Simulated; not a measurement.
SiN2H9F at 12 levels of theory: results, times and hardware

SiN2H9F has 13 atoms, and is taken here as neutral and with spin multiplicity 1. A run at the CCSD(T)/def2-TZVPP level (261 basis functions) needed 78 s, on 8 threads of an Arm Neoverse V2. Every run below took under five minutes.

Neighbour distances: Si–F 1.82 Å, Si–N 1.73 Å, Si–H 1.51 to 1.60 Å, N–H 1.01 to 1.10 Å. No bond of normal length joins SiNH5F and NH4, which come within 1.40 Å. The geometry comes from a search for a transition state. Single points, computed with an electronic-structure code. Each run used 8 threads of an Arm Neoverse V2.

Method     Basis                       Energy (hartree)  Correlation energy (hartree)  HOMO–LUMO gap (eV)  Wall time  Notes
LDA        def2-TZVPP (261 functions)  −501.61126        –                             –                   0.65 s
PBE-D4     def2-TZVPP (261 functions)  −503.98257        –                             –                   0.95 s
B97M-V     def2-TZVPP (261 functions)  −504.23636        –                             –                   3.8 s
r²SCAN-D4  def2-TZVPP (261 functions)  −504.23705        –                             –                   1.9 s
HF         STO-3G (33 functions)       −496.17808        –                             –                   0.10 s
B3LYP-D4   def2-TZVPP (261 functions)  −504.41189        –                             –                   1.2 s
PBE0-D4    def2-TZVPP (261 functions)  −504.01999        –                             5.64                1.3 s
ωB97M-V    def2-TZVPP (261 functions)  −504.25158        –                             –                   3.6 s
B2PLYP     def2-TZVPP (261 functions)  −504.09686        –                             –                   2.4 s      8 frozen orbitals
MP2        def2-QZVPP (511 functions)  −503.57433        −0.95542                      –                   11 s       8 frozen orbitals
RPA@PBE    def2-TZVPP (261 functions)  −503.99194        −1.45079                      –                   2.5 s      8 frozen orbitals
CCSD(T)    def2-TZVPP (261 functions)  −503.55503        −0.95636                      –                   78 s       8 frozen orbitals

With matching settings and hardware, B2PLYP/def2-TZVPP took about 0.62 times as long as B97M-V/def2-TZVPP, RPA@PBE/def2-TZVPP about 0.66 times and CCSD(T)/def2-TZVPP about 20 times. A ratio under one can come from fewer iterations or a quieter host. No ratio to B97M-V/def2-TZVPP is drawn for MP2/def2-QZVPP, since the runs differ in settings.

The CCSD(T)/def2-TZVPP run was launched with:
    dft run in.yaml --threads 8 --pin off --events-out ev --progress --plain --max-ram 19148MiB

Times are wall-clock times, each measured once on a host shared with other jobs, which makes it rough. The program was a development build of December 2026, and later builds may differ in speed. Unless noted, its times include a search for a lower state from other starts. Results belong to these settings; their convergence is not shown here.
